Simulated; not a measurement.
# What r²SCAN and PBE0 cost for InAlNH2Cl

InAlNH2Cl (SMILES [Cl][AlH][NH][In]) has 6 atoms, and is taken here as neutral and with spin multiplicity 3, which need not be its ground state. A run at the PBE0/def2-TZVPD level (200 basis functions) took 70 s, on 1 thread of an Intel Xeon 6975P-C (Granite Rapids).

Neighbour distances include: In–N 2.16 Å, Al–Cl 2.15 Å, Al–N 1.76 Å, Al–H 1.58 Å. Single point, run with an electronic-structure code. Settings: def2-TZVPD (200 functions); unrestricted; core potential. PBE0 took 70 s on 1 thread of an Intel Xeon 6975P-C (Granite Rapids). Result: energy −948.45223 hartree.

Another geometry was used too. Neighbour distances include: In–N 2.15 Å, Al–Cl 2.04 Å, Al–N 1.77 Å, Al–H 1.54 Å. Single point, computed with an electronic-structure code. Settings: def2-SVP (86 functions); unrestricted; no search from other starts; core potential. r²SCAN-D4 took 2.5 s on 1 thread of an Intel Xeon 6975P-C (Granite Rapids). Result: energy −948.45483 hartree.

The PBE0/def2-TZVPD run was launched with `dft run input.yaml --threads 1 --pin off --max-ram 2610MiB --events-out events.jsonl --progress --plain --runs-dir runs`.

Each time is the wall time of a single run on a host shared with other jobs, which makes it rough. The times of the program are those of a development build of December 2026. Unless noted, its times include a search for a lower state from other starts. Results belong to these settings; their convergence is not shown here.
